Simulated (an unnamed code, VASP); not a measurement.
What r²SCAN cost for NaSb3Te2

The system is a crystal of composition NaSb3Te2. A relaxation of cell and atoms at the r²SCAN+rVV10 level (6 atoms, 6×6×6 k mesh) finished in 3.8 min in the unnamed code, on 2 threads of an Intel Xeon at 2.5 GHz (Skylake/Cascade Lake).

Starting cell: 6 atoms, space group P6/mmm, edges of 6.670, 6.670 and 4.990 Å, angles of 90°, 90° and 120°, 32.05 Å³ per atom. Relaxation of cell and atoms, computed with the unnamed code. Settings: plane waves to 500 eV with PAW; a 6×6×6 k mesh; no spin polarisation. r²SCAN+rVV10 took 3.8 min on 2 threads of an Intel Xeon at 2.5 GHz (Skylake/Cascade Lake). Result: relaxed volume 32.73 Å³/atom, no gap.

The cell is the same as at the start above. Single point with forces, stress and fields on a grid, computed with VASP 6.6.1. Settings: plane waves to 500 eV with PAW (Na_pv, Sb, Te); a 6×6×6 k mesh; no spin polarisation; PBEsol. Result: no gap, pressure 0.0 GPa.

The r²SCAN+rVV10 run was launched with:
    dft run input.yaml --threads 2 --pin off --max-ram 2211MiB --backend cpu --events-out ev --progress --plain --runs-dir out

Each time is the wall time of a single run on a shared host, where other jobs can slow it. The times of the unnamed code are those of a development build of December 2026. Results belong to these settings; their convergence is not shown here.
